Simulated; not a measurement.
# What PBEsol and HSE06 cost for SrTiO3

The system is a periodic cell of composition SrTiO3. A run at the HSE06 level (40 atoms, 1×1×1 shifted k mesh) took 1.8 min, on 7 threads of an Arm Neoverse V2.

Cell: 40 atoms, space group P1, edges of 7.783 Å, angles of 90°, 11.79 Å³ per atom. Single points with forces, populations and analysis of states, computed with an electronic-structure code. Settings: a 1×1×1 shifted k mesh; no spin polarisation; symmetry off. Each one ran with 7 threads of an Arm Neoverse V2.

| Method | Basis | Gap (eV) | Largest force (eV/Å) | Wall time | Notes |
| --- | --- | --- | --- | --- | --- |
| PBEsol | PAW, 420 eV | 2.03 | 4.029 | 11 s | also stress |
| r²SCAN | PAW, 500 eV | 2.32 | 4.289 | 19 s |  |
| HSE06 | PAW, 420 eV | 3.46 | 4.251 | 1.8 min |  |

No ratio to PBEsol is drawn for r²SCAN or HSE06, since the runs differ in settings. The gap is 1.43 eV wider with HSE06 than with PBEsol. The forces show that the atoms are well away from equilibrium.

The HSE06 run was launched with `dft run in.yaml --threads 7 --pin off --max-ram 26600MiB --runs-dir r --events-out ev --progress --plain`.

Each time is the wall time of a single run on a shared host, where other jobs can slow it. The program was a development build of December 2026, and later builds may differ in speed. Gaps are read on the k mesh, which can miss the band edges. The 1×1×1 mesh is coarse, and a denser one would cost more. Results belong to these settings; their convergence is not shown here.
